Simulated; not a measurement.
# What PBEsol and HSE06 cost for Li64O33

The system is a supercell of composition Li64O33 with a charge of +1 per cell. A run at the HSE06 level (97 atoms, 1×1×1 shifted k mesh) took 23 s, on one NVIDIA GB200 GPU and 8 threads of an Arm Neoverse V2. Every run below took under a minute.

Cell: 97 atoms, edges of 9.160 Å, angles of 90°, 7.92 Å³ per atom. Single point with forces, populations and analysis of states, computed with an electronic-structure code. Settings: plane waves to 420 eV with PAW; a 1×1×1 shifted k mesh; spin-polarised; symmetry off. HSE06 took 23 s on one NVIDIA GB200 GPU and 8 threads of an Arm Neoverse V2. Result: gap 1.84 eV, largest force 0.226 eV/Å, net moment 3.00 μB.

At one k point in this cell, the results of HSE06 may be off.

Starting cell: 97 atoms, edges of 9.160 Å, angles of 90°, 7.92 Å³ per atom. Its atoms' positions may differ from those above. Relaxation of the atoms, computed with an electronic-structure code. Further output: populations. Settings: plane waves to 420 eV with PAW; a 1×1×1 shifted k mesh; spin-polarised; symmetry off. PBEsol took 16 s on one NVIDIA GB300 GPU and 8 threads of an Arm Neoverse V2. Result: gap 0.09 eV, net moment 1.00 μB.

The HSE06 run was launched with `dft run in.yaml --threads 8 --pin off --max-ram 118750MiB --runs-dir r --events-out ev --progress --plain --backend cuda --devices 0, --max-vram 170GiB`.

Each time is the wall time of a single run on a host shared with other jobs, which makes it rough. Other jobs may have used the GPU too. The program was a development build of December 2026, and later builds may differ in speed. With spin, its times can include a search for a lower state. Gaps lie between the cell's highest filled and lowest empty level on the k mesh. The results hold for the settings shown, and need not be converged.
